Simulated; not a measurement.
# K30Ga2F32 at 2 levels of theory: results, times and hardware

The system is a supercell of composition K30Ga2F32. A run at the r²SCAN level (64 atoms, 1×1×1 shifted k mesh) needed 5.7 s, on one NVIDIA GB300 GPU and 8 threads of an Arm Neoverse V2. Every run below took under a minute.

Cell: 64 atoms, edges of 10.612 Å, angles of 90°, 18.67 Å³ per atom. Single point with forces, populations and analysis of states, run with an electronic-structure code. Settings: plane waves to 500 eV with PAW; a 1×1×1 shifted k mesh; no spin polarisation; symmetry off. r²SCAN took 5.7 s on one NVIDIA GB300 GPU and 8 threads of an Arm Neoverse V2. Result: gap 5.10 eV, largest force 0.069 eV/Å.

Starting cell: 64 atoms, edges of 10.612 Å, angles of 90°, 18.67 Å³ per atom. Its atoms' positions may differ from those above. Relaxation of the atoms, run with an electronic-structure code. Further output: populations. Settings: plane waves to 420 eV with PAW; a 1×1×1 shifted k mesh; no spin polarisation; symmetry off. PBEsol took 14 s on one NVIDIA GB300 GPU and 8 threads of an Arm Neoverse V2. Result: gap 4.15 eV.

The r²SCAN run was launched with `dft run in.yaml --threads 8 --pin off --max-ram 118750MiB --runs-dir r --events-out ev --progress --plain --backend cuda --devices 0,`.

Each time is the wall time of a single run on a host shared with other jobs, which makes it rough. Other jobs may have used the GPU too. The times of the program are those of a development build of December 2026. Gaps lie between the cell's highest filled and lowest empty level on the k mesh. The results hold for the settings shown, and need not be converged.
